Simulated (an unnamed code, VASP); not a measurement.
# Si33C32: PBEsol and HSE06

The system is a supercell of composition Si33C32 with a charge of +1 per cell. A run at the HSE06 level (65 atoms, 1×1×1 shifted k mesh) took 16 s in the unnamed code, on one NVIDIA GB200 GPU and 8 threads of an Arm Neoverse V2.

Cell: 65 atoms, edges of 8.714 Å, angles of 90°, 10.18 Å³ per atom. Single point with forces, populations and analysis of states, computed with the unnamed code. Settings: plane waves to 420 eV with PAW; a 1×1×1 shifted k mesh; spin-polarised; symmetry off; total moment held. HSE06 took 16 s on one NVIDIA GB200 GPU and 8 threads of an Arm Neoverse V2. Result: largest force 0.179 eV/Å.

At one k point in this cell, the results of HSE06 may be off.

The cell is the same as above. Single point with forces, stress and populations, run with VASP 6.6.1. Settings: plane waves to 520 eV with PAW (C, Si); a 1×1×1 shifted k mesh; spin-polarised; symmetry off; total moment held; PBEsol. Result: largest force 0.185 eV/Å, net moment 1.00 μB.

The HSE06 run was launched with `dft run in.yaml --threads 8 --pin off --max-ram 118750MiB --runs-dir r --events-out ev --progress --plain --backend cuda --devices 0, --max-vram 170GiB`.

Times are wall-clock times, each measured once on a shared host, where other jobs can slow it. Other jobs may have used the GPU too. The unnamed code was a development build of December 2026, and later builds may differ in speed. With spin, its times can include a search for a lower state. The 1×1×1 mesh is coarse, and a denser one would cost more. Some runs may not have reached the lowest state. The results hold for the settings shown, and need not be converged.
